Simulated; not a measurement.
# SnN3H4 at 4 levels of theory: results, times and hardware

SnN3H4 (SMILES [NH-][NH+]=[Sn][NH2]) has 8 atoms, and is taken here as neutral and with spin multiplicity 2. A run at the CCSD(T)/def2-SVP level (88 basis functions) needed 52 s, on 2 threads of an Intel Xeon at 2.5 GHz (Skylake/Cascade Lake). Every run below took under a minute.

Neighbour distances: Sn–N 2.06 to 2.13 Å, N–N 1.30 Å, N–H 1.02 to 1.03 Å. Single points, run with an electronic-structure code. Settings: unrestricted; core potential. Each one ran with 2 threads of an Intel Xeon at 2.5 GHz (Skylake/Cascade Lake).
- PBE0 (def2-TZVPD, 203 functions; also forces): 24 s; energy −380.81366 hartree, dipole 2.43 D
- MP2 (def2-TZVPP, 199 functions; 7 frozen orbitals): 35 s; energy −379.98120 hartree, correlation energy −0.92611 hartree
- CCSD(T) (def2-SVP, 88 functions; 7 frozen orbitals): 52 s; energy −379.48840 hartree, correlation energy −0.64736 hartree

No ratio to PBE0/def2-TZVPD is drawn for MP2/def2-TZVPP or CCSD(T)/def2-SVP, since the runs differ in settings.

Another geometry was used too. Neighbour distances: Sn–N 2.04 to 2.12 Å, N–N 1.32 Å, N–H 1.01 to 1.02 Å. Single point, computed with an electronic-structure code. Settings: def2-SVP (88 functions); unrestricted; no search from other starts; core potential. r²SCAN-D4 took 6.3 s on 2 threads of an Intel Xeon at 2.5 GHz (Skylake/Cascade Lake). Result: energy −380.77712 hartree.

The CCSD(T)/def2-SVP run was launched with `dft run input.yaml --threads 2 --pin off --max-ram 4350MiB --events-out events.jsonl --progress --plain --runs-dir runs`.

Times are wall-clock times, each measured once on a shared host, where other jobs can slow it. The program was a development build of December 2026, and later builds may differ in speed. Unless noted, its times include a search for a lower state from other starts. The results hold for the settings shown, and need not be converged.
